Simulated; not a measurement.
# The cost of calculations on C2H6AlNOSi

C2H6AlNOSi (SMILES C[C](=N)[Al]1[O][SiH2]1) has 12 atoms, and is taken here as neutral and with spin multiplicity 1. A geometry optimisation at the r²SCANh/6-31G* level (110 basis functions) needed 62 s, on 2 threads of an Intel Xeon 6975P-C (Granite Rapids).

Neighbour distances at the start include: Al–Si 2.39 Å, Si–O 1.75 Å, Al–O 1.91 Å, Al–C 1.94 Å. Geometry optimisations, run with an electronic-structure code.

| Method | Basis | Energy (hartree) | Dipole (D) | Wall time | Hardware |
| --- | --- | --- | --- | --- | --- |
| PBE-D4 | def2-SVP (122 functions) | −740.89027 | 5.67 | 35 s | 4 threads, Arm Neoverse V1 |
| r²SCANh | 6-31G* (110 functions) | −741.52172 | 5.79 | 62 s | 2 threads, Intel Xeon 6975P-C (Granite Rapids) |

No ratio is drawn from the two times, since the runs differ in hardware and settings.

The r²SCANh/6-31G* run was launched with `dft run input.yaml --threads 2 --pin off --max-ram 3072MiB --backend cpu --events-out ev --progress --plain --runs-dir out`.

Times are wall-clock times, each measured once on a host shared with other jobs, which makes it rough. The times of the program are those of a development build of December 2026. Unless noted, its times include a search for a lower state from other starts. Results belong to these settings; their convergence is not shown here.
